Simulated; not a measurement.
# The cost of calculations on C3H6FIn

C3H6FIn has 11 atoms, and is taken here as neutral and with spin multiplicity 1. A run at the r²SCAN-D4/def2-SVP level (112 basis functions) took 6.0 s, on 2 threads of an AMD EPYC (Zen 3). Every run below took under ten seconds.

Neighbour distances: In–F 2.05 Å, C–C 1.50 Å, C–H 1.08 Å. No bond of normal length joins C3H6 and InF, which come within 2.92 Å. Single points, run with an electronic-structure code. Hardware for each run: 2 threads of an AMD EPYC (Zen 3).

| Method | Basis | Energy (hartree) | Wall time | Notes |
| --- | --- | --- | --- | --- |
| r²SCAN-D4 | def2-SVP (112 functions) | −407.71208 | 6.0 s | no search from other starts; core potential |
| HF | STO-3G (53 functions) | −5896.53485 | 2.6 s |  |

No cost ratio is given, since the runs differ in settings.

The r²SCAN-D4/def2-SVP run was launched with `dft run input.yaml --threads 2 --pin off --max-ram 4350MiB --events-out events.jsonl --progress --plain --runs-dir runs`.

Each time is the wall time of a single run on a host shared with other jobs, which makes it rough. The program was a development build of December 2026, and later builds may differ in speed. Unless noted, its times include a search for a lower state from other starts. Results belong to these settings; their convergence is not shown here.
